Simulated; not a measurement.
# The cost of calculations on C5H5Li

C5H5Li has 11 atoms, and is taken here with a charge of +1 and with spin multiplicity 2. A run at the PBE0-D4/def2-TZVP level (199 basis functions) finished in 12 s, on 4 threads of an Arm Neoverse V2, building on an earlier run.

Neighbour distances: C–C 1.42 Å, Li–C 2.09 Å, C–H 1.09 Å. Single points, run with an electronic-structure code. Settings: def2-TZVP (199 functions); unrestricted; no search from other starts; started from an earlier run. Hardware for each run: 4 threads of an Arm Neoverse V2.
- PBE-D4: 18 s; energy −200.58085 hartree
- r²SCAN-D4: 26 s; energy −200.73958 hartree
- PBE0-D4: 12 s; energy −200.60867 hartree

No ratio to PBE-D4 is drawn for r²SCAN-D4 or PBE0-D4, because of a start from an earlier run.

The PBE0-D4 run was launched with `dft run in.yaml --threads 4 --pin off --events-out ev --progress --plain --max-ram 3916MiB`.

Each time is the wall time of a single run on a shared host, where other jobs can slow it. The times of the program are those of a development build of December 2026. The results hold for the settings shown, and need not be converged.
